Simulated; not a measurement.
# Ge22PH32 at 3 levels of theory: results, times and hardware

Ge22PH32 has 55 atoms, and is taken here with a charge of −1 and with spin multiplicity 1. A run at the B3LYP-D4/def2-SVP level (882 basis functions) finished in 14 s, on one NVIDIA H100 GPU and 11 threads of an AMD EPYC 7R13 (Zen 3), building on an earlier run. Every run below took under a minute.

Neighbour distances: Ge–Ge 2.44 to 2.49 Å, Ge–P 2.35 to 2.36 Å, Ge–H 1.55 to 1.62 Å. Single points, run with an electronic-structure code. Settings: def2-SVP (882 functions); no search from other starts; density fitting. Each one ran with one NVIDIA H100 GPU and 11 threads of an AMD EPYC 7R13 (Zen 3).
- PBE-D4 (started from an earlier run): 6.5 s; energy −46042.36215 hartree, HOMO–LUMO gap 1.37 eV
- B3LYP-D4 (started from an earlier run): 14 s; energy −46050.54084 hartree, HOMO–LUMO gap 2.38 eV
- PBE0-D4: 10 s; energy −46043.62792 hartree, HOMO–LUMO gap 2.64 eV

No ratio to PBE-D4 is drawn for B3LYP-D4 or PBE0-D4, because of different settings or a start from an earlier run.

The B3LYP-D4 run was launched with `dft run in.yaml --threads 11 --pin off --events-out ev --progress --plain --max-ram 174080MiB --backend cuda --devices 0, --max-vram 75GiB`.

Each time is the wall time of a single run on a shared host, where other jobs can slow it. The times of the program are those of a development build of December 2026. Results belong to these settings; their convergence is not shown here.
